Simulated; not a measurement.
# Timings for C4H7ClGe: r²SCAN, CCSD(T) and more

C4H7ClGe (SMILES [Cl][GeH]1[CH2]C=C[CH2]1) has 13 atoms, and is taken here as neutral and with spin multiplicity 1. A run at the CCSD(T)/def2-SVP level (141 basis functions) needed 29 s, on 4 threads of an Arm Neoverse V1. Every run below took under a minute.

Neighbour distances include: Ge–Cl 2.19 Å, Ge–C 1.97 Å, C–C 1.34 to 1.51 Å, Ge–H 1.54 Å. Single points, run with an electronic-structure code. Each run used 4 threads of an Arm Neoverse V1.

| Method | Basis | Energy (hartree) | Correlation energy (hartree) | Wall time | Notes |
| --- | --- | --- | --- | --- | --- |
| MP2 | def2-TZVPP (312 functions) | −2691.61797 | −1.10036 | 9.9 s | 18 frozen orbitals |
| CCSD(T) | def2-SVP (141 functions) | −2690.90679 | −0.98194 | 29 s | 18 frozen orbitals |

No ratio is drawn from the two times, since the runs differ in settings.

Another geometry was used too. Neighbour distances include: Ge–Cl 2.12 Å, Ge–C 2.00 Å, C–C 1.32 to 1.50 Å, Ge–H 1.53 Å. Single point, computed with an electronic-structure code. Settings: def2-SVP (141 functions); no search from other starts. r²SCAN-D4 took 2.4 s on 4 threads of an Arm Neoverse V1. Result: energy −2693.22202 hartree.

The CCSD(T)/def2-SVP run was launched with `dft run input.yaml --threads 4 --pin off --max-ram 7830MiB --events-out events.jsonl --progress --plain --runs-dir runs`.

Times are wall-clock times, each measured once on a host shared with other jobs, which makes it rough. The program was a development build of December 2026, and later builds may differ in speed. Unless noted, its times include a search for a lower state from other starts. The results hold for the settings shown, and need not be converged.
